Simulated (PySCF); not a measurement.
# C2H6LuO2 at 4 levels of theory: results, times and hardware

C2H6LuO2 has 11 atoms, and is taken here with a charge of +1 and with spin multiplicity 1. A run at the PBE0 level (119 basis functions) finished in 6.9 s in PySCF, on 2 threads of an Arm Neoverse V1, building on an earlier run.

Neighbour distances: Lu–O 1.92 Å, C–O 1.42 Å, C–H 1.11 Å. Single points with forces, run with PySCF 2.14.0. Settings: Lu lcecp-1-SVP with ECP60, O def2-SVP, C def2-SVP, H def2-SVP (119 functions); density fitting; 14 f electrons in the core, outside the multiplicity; started from an earlier run. Each one ran with 2 threads of an Arm Neoverse V1.
- r²SCAN: 12 s; energy −269.84333 hartree, HOMO–LUMO gap 3.66 eV
- HF: 3.6 s; energy −268.22942 hartree, HOMO–LUMO gap 10.77 eV
- CAM-B3LYP: 9.8 s; energy −269.82397 hartree, HOMO–LUMO gap 7.04 eV
- PBE0: 6.9 s; energy −269.68480 hartree, HOMO–LUMO gap 4.99 eV

No ratio to r²SCAN is drawn for CAM-B3LYP or PBE0, because of a start from an earlier run.

The PBE0 run was launched with `OMP_NUM_THREADS=2 python run.py`.

Each time is the wall time of a single run on a shared host, where other jobs can slow it. Results belong to these settings; their convergence is not shown here.
